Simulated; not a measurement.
# C2H9GaGeO: results and run times by method

C2H9GaGeO (SMILES [CH3][Ga]([OH])[CH2][GeH3]) has 14 atoms, and is taken here as neutral and with spin multiplicity 1. A run at the CCSD(T)/def2-SVP level (151 basis functions) took 79 s, on 2 threads of an Arm Neoverse V2. Every run below took under five minutes.

Neighbour distances include: Ga–O 1.80 Å, Ge–C 1.97 Å, Ga–C 1.97 to 1.98 Å, Ge–H 1.55 Å. Single points, run with an electronic-structure code. Each run used 2 threads of an Arm Neoverse V2.
- MP2 (def2-TZVPP, 315 functions; 21 frozen orbitals): 15 s; energy −4155.65120 hartree, correlation energy −1.09808 hartree
- CCSD(T) (def2-SVP, 151 functions; 21 frozen orbitals): 79 s; energy −4154.85151 hartree, correlation energy −0.99614 hartree

No ratio is drawn from the two times, since the runs differ in settings.

Another geometry was used too. Neighbour distances include: Ga–O 1.73 Å, Ge–C 1.96 Å, Ga–C 2.03 to 2.05 Å, Ge–H 1.50 Å. Single point, computed with an electronic-structure code. Settings: def2-SVP (151 functions); no search from other starts. r²SCAN-D4 took 4.2 s on 2 threads of an Arm Neoverse V2. Result: energy −4158.00347 hartree, HOMO–LUMO gap 5.39 eV.

The CCSD(T)/def2-SVP run was launched with `dft run input.yaml --threads 2 --pin off --max-ram 5220MiB --events-out events.jsonl --progress --plain --runs-dir runs`.

Each time is the wall time of a single run on a host shared with other jobs, which makes it rough. The times of the program are those of a development build of December 2026. Unless noted, its times include a search for a lower state from other starts. Results belong to these settings; their convergence is not shown here.
